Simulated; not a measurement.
The cost of calculations on CH4BF2In

CH4BF2In has 9 atoms, and is taken here as neutral and with spin multiplicity 1. A run at the r²SCAN-D4/def2-SVP level (102 basis functions) took 2.9 s, on 2 threads of an Intel Xeon at 2.5 GHz (Skylake/Cascade Lake).

Neighbour distances include: In–F 2.01 Å, In–C 2.28 Å, In–B 2.30 Å, C–F 1.39 Å. Single points, computed with an electronic-structure code. Each run used 2 threads of an Intel Xeon at 2.5 GHz (Skylake/Cascade Lake).

Method     Basis                     Energy (hartree)  Wall time  Notes
r²SCAN-D4  def2-SVP (102 functions)  −454.86161        2.9 s      no search from other starts; core potential
HF         STO-3G (51 functions)     −5943.00133       1.1 s

No cost ratio is given, since the runs differ in settings.

The r²SCAN-D4/def2-SVP run was launched with:
    dft run input.yaml --threads 2 --pin off --max-ram 4350MiB --events-out events.jsonl --progress --plain --runs-dir runs

Each time is the wall time of a single run on a shared host, where other jobs can slow it. The times of the program are those of a development build of December 2026. Unless noted, its times include a search for a lower state from other starts. Results belong to these settings; their convergence is not shown here.
